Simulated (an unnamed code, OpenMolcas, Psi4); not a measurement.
# AlNH2Cl: results and run times by method

AlNH2Cl (SMILES [NH2][Al][Cl]) has 5 atoms, and is taken here as neutral and with spin multiplicity 4, which need not be its ground state. A run at the CCSD(T)/aug-cc-pVDZ level (95 basis functions) needed 98 s in the unnamed code, on 1 thread of an Arm Neoverse N1.

Neighbour distances: Al–Cl 2.12 Å, Al–N 1.76 Å, N–H 1.01 Å. Single points, computed with the unnamed code. Settings: unrestricted.

| Method | Basis | Energy (hartree) | Correlation energy (hartree) | Wall time | Hardware | Notes |
| --- | --- | --- | --- | --- | --- | --- |
| BLYP | aug-cc-pVDZ (95 functions) | −758.45204 | – | 37 s | 1 thread, Arm Neoverse N1 |  |
| PBE | aug-cc-pVDZ (95 functions) | −758.08402 | – | 35 s | 1 thread, Arm Neoverse N1 |  |
| r²SCAN | aug-cc-pVDZ (95 functions) | −758.39578 | – | 62 s | 1 thread, Arm Neoverse N1 |  |
| HF | aug-cc-pVDZ (95 functions) | −756.98222 | – | 29 s | 1 thread, Arm Neoverse N1 |  |
| B3LYP | aug-cc-pVDZ (95 functions) | −758.50610 | – | 48 s | 1 thread, Arm Neoverse N1 |  |
| HSE06 | aug-cc-pVDZ (95 functions) | −758.13207 | – | 43 s | 1 thread, Arm Neoverse N1 |  |
| ωB97M-V | aug-cc-pVDZ (95 functions) | −758.39912 | – | 4.0 min | 1 thread, Arm Neoverse N1 |  |
| B2PLYP | aug-cc-pVDZ (95 functions) | −758.15496 | – | 40 s | 1 thread, Arm Neoverse N1 | 11 frozen orbitals |
| MP2 | aug-cc-pVDZ (95 functions) | −757.30662 | −0.32440 | 25 s | 1 thread, Arm Neoverse N1 | 11 frozen orbitals |
| RPA@PBE | aug-cc-pVDZ (95 functions) | −757.53075 | −0.61672 | 54 s | 1 thread, Arm Neoverse N1 | 11 frozen orbitals |
| CCSD(T) | aug-cc-pVDZ (95 functions) | −757.35065 | −0.36843 | 98 s | 1 thread, Arm Neoverse N1 | 11 frozen orbitals |
| CCSDT | STO-3G (25 functions) | −748.40764 | −0.06047 | 1.3 s | 1 thread, Arm Neoverse V2 | 11 frozen orbitals |
| CCSDT(Q) | STO-3G (25 functions) | −748.40765 | −0.06048 | 1.7 s | 1 thread, Arm Neoverse V2 | 11 frozen orbitals |
| CCSDTQ | STO-6G (25 functions) | −754.30781 | −0.06066 | 65 s | 1 thread, AMD EPYC 9R45 (Zen 5) | 11 frozen orbitals |
| full CI | STO-3G (25 functions) | −748.40761 | – | 30 s | 1 thread, Arm Neoverse V2 | 11 frozen orbitals |

No ratio to PBE/aug-cc-pVDZ is drawn for the higher levels, because of different hardware or settings or searches for a lower state. MP2/aug-cc-pVDZ gives 88 % of the correlation energy of CCSD(T)/aug-cc-pVDZ.

The geometry is the same as above. Single points, computed with Psi4 1.11. Settings: aug-cc-pVDZ (95 functions); unrestricted.

| Method | Energy (hartree) | Correlation energy (hartree) | Dipole (D) | Notes |
| --- | --- | --- | --- | --- |
| PBE | −758.08402 | – | 4.95 |  |
| TPSS | −758.52611 | – | 5.36 |  |
| HF | −756.90080 | – | 3.20 |  |
| ωB97M-V | −758.39912 | – | 6.80 |  |
| DSD-PBEP86 | −757.75510 | – | – | 11 frozen orbitals; density fitting for correlation |
| MP2 | −757.25711 | −0.35631 | – | 11 frozen orbitals |
| MP3 | −757.28279 | −0.38199 | – | 11 frozen orbitals |

The geometry is the same as above. Single points, computed with OpenMolcas 26.06. Settings: aug-cc-pVDZ (95 functions). Each one ran with 1 thread of an Intel Xeon 6975P-C (Granite Rapids).

| Method | Energy (hartree) | Dipole (D) | Notes |
| --- | --- | --- | --- |
| PBE | −758.08402 | 4.95 | unrestricted |
| r²SCAN | −758.39578 | 5.97 | unrestricted |
| HF | −756.98222 | 7.38 | unrestricted |
| PBE0 | −758.14847 | 6.51 | unrestricted |
| CCSD(T) | −757.35058 | – | 11 frozen orbitals; restricted open-shell |

The CCSD(T)/aug-cc-pVDZ (unnamed code) run was launched with `dft run molecule.yaml --threads 1 --pin off --max-ram 3480MiB --events-out events.jsonl --progress --plain --runs-dir runs`.

Each time is the wall time of a single run on a shared host, where other jobs can slow it. The unnamed code was a development build of December 2026, and later builds may differ in speed. Unless noted, its times include a search for a lower state from other starts. The results hold for the settings shown, and need not be converged.
